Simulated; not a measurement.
C12H24Br3MnO3: results and run times by method

C12H24Br3MnO3 has 43 atoms, and is taken here as neutral and with spin multiplicity 3, which need not be its ground state. A run at the RPA@PBE/def2-SVP level (457 basis functions) took 14 s, on one NVIDIA H100 GPU and 2 threads of an AMD EPYC 7R13 (Zen 3), building on an earlier run.

Neighbour distances include: Mn–Br 2.39 to 2.42 Å, Mn–O 2.07 to 2.16 Å, C–O 1.45 to 1.47 Å, C–C 1.52 to 1.53 Å. Single points, run with an electronic-structure code. Settings: unrestricted; no search from other starts. Hardware for each run: one NVIDIA H100 GPU and 2 threads of an AMD EPYC 7R13 (Zen 3).

Method     Basis                      Energy (hartree)  Correlation energy (hartree)  Wall time  Notes
LDA        def2-TZVP (798 functions)  −9552.25855       –                             12 s       density fitting; started from an earlier run
PBE-D4     def2-TZVP (798 functions)  −9569.04052       –                             11 s       density fitting; started from an earlier run
r²SCAN-D4  def2-TZVP (798 functions)  −9570.83359       –                             20 s       density fitting; started from an earlier run
HF         def2-TZVP (798 functions)  −9560.32346       –                             16 s       density fitting; started from an earlier run
B3LYP-D4   6-31G (291 functions)      −9569.76821       –                             13 s
PBE0-D4    def2-TZVP (798 functions)  −9569.37625       –                             15 s       density fitting; started from an earlier run
MP2        def2-SVP (457 functions)   −9561.74331       −3.27041                      20 s       47 frozen orbitals; started from an earlier run
RPA@PBE    def2-SVP (457 functions)   −9563.42619       −5.22796                      14 s       47 frozen orbitals; started from an earlier run

No ratio to PBE-D4/def2-TZVP is drawn for the higher levels, because of different settings or a start from an earlier run. ⟨S²⟩ of the unrestricted determinant reaches 2.74, against 2.00 for a pure spin state.

The RPA@PBE/def2-SVP run was launched with:
    dft run in.yaml --threads 2 --pin off --events-out ev --progress --plain --max-ram 22528MiB --backend cuda --devices 0, --max-vram 18GiB

Each time is the wall time of a single run on a host shared with other jobs, which makes it rough. Other jobs may have used the GPU too. The program was a development build of December 2026, and later builds may differ in speed. The results hold for the settings shown, and need not be converged.
